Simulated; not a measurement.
Timings for Mg31VO32: PBEsol and HSE06

The system is a supercell of composition Mg31VO32 with a charge of +3 per cell. A run at the HSE06 level (64 atoms, 1×1×1 shifted k mesh) finished in 10 s, on one NVIDIA GB200 GPU and 8 threads of an Arm Neoverse V2. Every run below took under a minute.

Cell: 64 atoms, edges of 8.429 Å, angles of 90°, 9.36 Å³ per atom. Single point with forces, populations and analysis of states, run with an electronic-structure code. Settings: plane waves to 420 eV with PAW; a 1×1×1 shifted k mesh; no spin polarisation; symmetry off. HSE06 took 10 s on one NVIDIA GB200 GPU and 8 threads of an Arm Neoverse V2. Result: gap 2.66 eV, largest force 0.424 eV/Å.

Starting cell: 64 atoms, edges of 8.429 Å, angles of 90°, 9.36 Å³ per atom. Its atoms' positions may differ from those above. Relaxation of the atoms, run with an electronic-structure code. Further output: populations. Settings: plane waves to 420 eV with PAW; a 1×1×1 shifted k mesh; no spin polarisation; symmetry off. PBEsol took 4.2 s on one NVIDIA GB200 GPU and 8 threads of an Arm Neoverse V2. Result: gap 1.44 eV.

The HSE06 run was launched with:
    dft run in.yaml --threads 8 --pin off --max-ram 118750MiB --runs-dir r --events-out ev --progress --plain --backend cuda --devices 0, --max-vram 170GiB

Times are wall-clock times, each measured once on a host shared with other jobs, which makes it rough. Other jobs may have used the GPU too. The times of the program are those of a development build of December 2026. Gaps lie between the cell's highest filled and lowest empty level on the k mesh. The 1×1×1 mesh is coarse, and a denser one would cost more. The results hold for the settings shown, and need not be converged.
